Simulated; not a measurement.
# How long does r²SCAN take for CFO?

CFO (SMILES [C][O].[F]) has 3 atoms, and is taken here as neutral and with spin multiplicity 2. A run at the r²SCAN-D4/def2-SVP level (42 basis functions) took 2.2 s, on 1 thread of an Arm Neoverse N1. Every run below took under ten seconds.

Neighbour distances: C–O 1.12 Å. No bond of normal length joins CO and F, which come within 2.17 Å. Single points, computed with an electronic-structure code. Settings: unrestricted. Each run used 1 thread of an Arm Neoverse N1.

| Method | Basis | Energy (hartree) | Wall time | Notes |
| --- | --- | --- | --- | --- |
| r²SCAN-D4 | def2-SVP (42 functions) | −212.75976 | 2.2 s | no search from other starts |
| HF | STO-3G (15 functions) | −209.20668 | 0.24 s |  |

No cost ratio is given, since the runs differ in settings.

The r²SCAN-D4/def2-SVP run was launched with `dft run input.yaml --threads 1 --pin off --max-ram 2610MiB --events-out events.jsonl --progress --plain --runs-dir runs`.

Times are wall-clock times, each measured once on a host shared with other jobs, which makes it rough. The times of the program are those of a development build of December 2026. Unless noted, its times include a search for a lower state from other starts. The results hold for the settings shown, and need not be converged.
